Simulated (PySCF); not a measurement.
# What BP86 and PBE0 cost for C6H13N

C6H13N (SMILES CC1CCN(C)C1) has 20 atoms, and is taken here as neutral and with spin multiplicity 1. An NMR calculation at the PBE0/pcSseg-1 level (184 basis functions) took 17 s in PySCF, on 1 thread of an Intel Xeon 6975P-C (Granite Rapids). Every run below took under a minute.

Neighbour distances: C–N 1.44 to 1.45 Å, C–C 1.52 to 1.54 Å, C–H 1.09 to 1.11 Å. NMR calculation, computed with PySCF 2.14.0 (with in-house routines). Settings: pcSseg-1 (184 functions); density fitting. PBE0 took 17 s on 1 thread of an Intel Xeon 6975P-C (Granite Rapids). Result: mean C shielding 142.1 ppm, mean H shielding 29.80 ppm, HOMO–LUMO gap 7.57 eV.

Neighbour distances: C–N 1.44 to 1.45 Å, C–C 1.52 to 1.54 Å, C–H 1.09 to 1.11 Å. NMR calculation, run with PySCF 2.14.0 (with in-house routines). Settings: pcSseg-1 (184 functions); density fitting. BP86 took 40 s on 1 thread of an Arm Neoverse V1. Result: mean C shielding 135.4 ppm, mean H shielding 29.72 ppm, HOMO–LUMO gap 5.52 eV.

Times are wall-clock times, each measured once on a host shared with other jobs, which makes it rough. Results belong to these settings; their convergence is not shown here.
